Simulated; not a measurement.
# Sr2TiP2O9: results and run times by method

The system is a periodic cell of composition Sr2TiP2O9. A relaxation of cell and atoms at the r²SCAN level (28 atoms, 4×4×4 k mesh) needed 6.0 min, on 8 threads of an Intel Xeon at 2.7 GHz. Every run below took under ten minutes.

Starting cell: 28 atoms, space group Cc, edges of 8.820, 8.820 and 6.872 Å, angles of 102.3°, 102.3° and 130.1°, 12.61 Å³ per atom. Relaxations of cell and atoms, computed with an electronic-structure code. Settings: a 4×4×4 k mesh; no spin polarisation. Each run used 8 threads of an Intel Xeon at 2.7 GHz.
- PBE-D3(BJ) (plane waves to 420 eV with PAW): 6.0 min; relaxed volume 12.25 Å³/atom, gap 2.90 eV
- PBEsol (plane waves to 420 eV with PAW): 5.7 min; relaxed volume 12.07 Å³/atom, gap 2.92 eV
- r²SCAN (plane waves to 500 eV with PAW): 6.0 min; relaxed volume 12.18 Å³/atom, gap 3.28 eV

No ratio to PBE-D3(BJ) is drawn for r²SCAN, since the runs differ in settings.

The r²SCAN run was launched with `dft run input.yaml --threads 8 --pin off --max-ram 22528MiB --backend cpu --events-out ev --progress --plain --runs-dir out`.

Each time is the wall time of a single run on a shared host, where other jobs can slow it. The program was a development build of December 2026, and later builds may differ in speed. Gaps are read on the k mesh, which can miss the band edges. The results hold for the settings shown, and need not be converged.
